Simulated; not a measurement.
Timings for C3H8AlGa: HF and r²SCAN

C3H8AlGa has 13 atoms, and is taken here as neutral and with spin multiplicity 1. A run at the r²SCAN-D4/def2-SVP level (132 basis functions) needed 3.3 s, on 2 threads of an Arm Neoverse V1. Every run below took under ten seconds.

Neighbour distances: Al–C 1.98 Å, C–C 1.49 to 1.52 Å, Al–H 1.55 Å, C–H 1.09 Å. No bond of normal length joins C3H7Al, Ga and H, which come within 1.98 Å. Single points, run with an electronic-structure code. Each one ran with 2 threads of an Arm Neoverse V1.

Method     Basis                     Energy (hartree)  Wall time  Notes
r²SCAN-D4  def2-SVP (132 functions)  −2285.78653       3.3 s      no search from other starts
HF         STO-3G (50 functions)     −2256.57277       2.7 s

No cost ratio is given, since the runs differ in settings.

The r²SCAN-D4/def2-SVP run was launched with:
    dft run input.yaml --threads 2 --pin off --max-ram 4350MiB --events-out events.jsonl --progress --plain --runs-dir runs

Each time is the wall time of a single run on a host shared with other jobs, which makes it rough. The program was a development build of December 2026, and later builds may differ in speed. Unless noted, its times include a search for a lower state from other starts. Results belong to these settings; their convergence is not shown here.
